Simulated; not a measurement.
# What HF and r²SCAN cost for Si2N2

Si2N2 (SMILES N#[Si][Si]#N) has 4 atoms, and is taken here as neutral and with spin multiplicity 1. A run at the r²SCAN-D4/def2-SVP level (64 basis functions) took 0.54 s, on 2 threads of an Intel Xeon 6975P-C (Granite Rapids).

Neighbour distances: Si–Si 2.24 Å, Si–N 1.57 Å. Single points, run with an electronic-structure code. Each one ran with 2 threads of an Intel Xeon 6975P-C (Granite Rapids).
- r²SCAN-D4 (def2-SVP, 64 functions; no search from other starts): 0.54 s; energy −687.87969 hartree, HOMO–LUMO gap 2.88 eV
- HF (STO-3G, 28 functions): 0.10 s; energy −678.35656 hartree

No ratio is drawn from the two times, since the runs differ in settings.

The r²SCAN-D4/def2-SVP run was launched with `dft run input.yaml --threads 2 --pin off --max-ram 4350MiB --events-out events.jsonl --progress --plain --runs-dir runs`.

Each time is the wall time of a single run on a shared host, where other jobs can slow it. The times of the program are those of a development build of December 2026. Unless noted, its times include a search for a lower state from other starts. Results belong to these settings; their convergence is not shown here.
